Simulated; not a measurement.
# How long does CCSDT(Q) take for CHAlGa?

CHAlGa has 4 atoms, and is taken here as neutral and with spin multiplicity 6, which need not be its ground state. A run at the CCSDT(Q)/cc-pVDZ level (64 basis functions) finished in 1.9 min, on 1 thread of an Arm Neoverse V1.

Neighbour distances: Ga–C 2.00 Å, Al–C 1.96 Å, Ga–H 1.61 Å. Single points, computed with an electronic-structure code. Settings: cc-pVDZ (64 functions); unrestricted. Each one ran with 1 thread of an Arm Neoverse V1.

| Method | Energy (hartree) | Correlation energy (hartree) | Wall time | Notes |
| --- | --- | --- | --- | --- |
| PBE | −2205.20647 | – | 7.0 s |  |
| r²SCAN | −2205.63032 | – | 13 s |  |
| HF | −2203.39458 | – | 3.9 s |  |
| B3LYP | −2205.75111 | – | 6.5 s |  |
| HSE06 | −2205.26414 | – | 8.0 s |  |
| PBE0 | −2205.27218 | – | 10 s |  |
| B2PLYP | −2205.10062 | – | 13 s | 20 frozen orbitals |
| MP2 | −2203.54198 | −0.14740 | 6.0 s | 20 frozen orbitals; also forces |
| RPA@PBE | −2203.68820 | −0.35068 | 8.5 s | 20 frozen orbitals |
| BCCD | −2203.57710 | −0.18252 | 18 s | 20 frozen orbitals |
| CCSD(T) | −2203.58425 | −0.18967 | 18 s | 20 frozen orbitals |
| CCSDT(Q) | −2203.58698 | −0.19239 | 1.9 min | 20 frozen orbitals |

No ratio to PBE is drawn for the higher levels, because of different settings or searches for a lower state. CCSDT(Q) lies 2.73 millihartree below CCSD(T). The T1 diagnostic reaches 0.050, so coupled cluster is less dependable here than usual.

The CCSDT(Q) run was launched with `dft run in.yaml --threads 1 --pin off --events-out ev --progress --plain --max-ram 2393MiB`.

Each time is the wall time of a single run on a shared host, where other jobs can slow it. The program was a development build of December 2026, and later builds may differ in speed. Unless noted, its times include a search for a lower state from other starts. Results belong to these settings; their convergence is not shown here.
